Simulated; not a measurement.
# Timings for Hf31ZnO63: PBE and r²SCAN

The system is a supercell of composition Hf31ZnO63 with a charge of +1 per cell. A run at the r²SCAN level (95 atoms, 1×1×1 k mesh) took 8.9 s, on one NVIDIA H100 GPU and 4 threads of an AMD EPYC 7R13 (Zen 3). Every run below took under ten seconds.

Cell: 95 atoms, edges of 10.589, 11.438 and 10.203 Å, angles of 90°, 90° and 62.4°, 11.53 Å³ per atom. Single points with forces, run with an electronic-structure code. Settings: a 1×1×1 k mesh; spin-polarised; total moment held. Each run used one NVIDIA H100 GPU and 4 threads of an AMD EPYC 7R13 (Zen 3).

| Method | Basis | Gap (eV) | Largest force (eV/Å) | Net moment (μB) | Wall time | Notes |
| --- | --- | --- | --- | --- | --- | --- |
| PBE | PAW (an earlier set), 420 eV | 0.10 | 0.017 | 1.00 | 6.7 s | started from an earlier run |
| r²SCAN | PAW (an earlier set), 500 eV | 0.13 | 0.185 | 1.00 | 8.9 s |  |

No cost ratio is given, since the runs differ in settings.

Times are wall-clock times, each measured once on a host shared with other jobs, which makes it rough. Other jobs may have used the GPU too. The program was a development build of December 2026, and later builds may differ in speed. With spin, its times can include a search for a lower state. Gaps lie between the cell's highest filled and lowest empty level on the k mesh. Results belong to these settings; their convergence is not shown here.
